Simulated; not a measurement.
What HF and r²SCAN cost for In2H4Cl2

In2H4Cl2 has 8 atoms, and is taken here as neutral and with spin multiplicity 1. A run at the r²SCAN-D4/def2-SVP level (108 basis functions) took 4.5 s, on 2 threads of an Arm Neoverse N1.

Neighbour distances: In–In 2.99 Å, In–Cl 2.34 to 2.71 Å, In–H 1.72 to 1.87 Å, Cl–H 1.31 Å. Single points, computed with an electronic-structure code. Each one ran with 2 threads of an Arm Neoverse N1.

Method     Basis                     Energy (hartree)  HOMO–LUMO gap (eV)  Wall time  Notes
r²SCAN-D4  def2-SVP (108 functions)  −1302.89923       3.49                4.5 s      no search from other starts; core potential
HF         STO-3G (76 functions)     −12277.30020      –                   1.9 s

No ratio is drawn from the two times, since the runs differ in settings.

The r²SCAN-D4/def2-SVP run was launched with:
    dft run input.yaml --threads 2 --pin off --max-ram 5220MiB --events-out events.jsonl --progress --plain --runs-dir runs

Times are wall-clock times, each measured once on a host shared with other jobs, which makes it rough. The times of the program are those of a development build of December 2026. Unless noted, its times include a search for a lower state from other starts. Results belong to these settings; their convergence is not shown here.
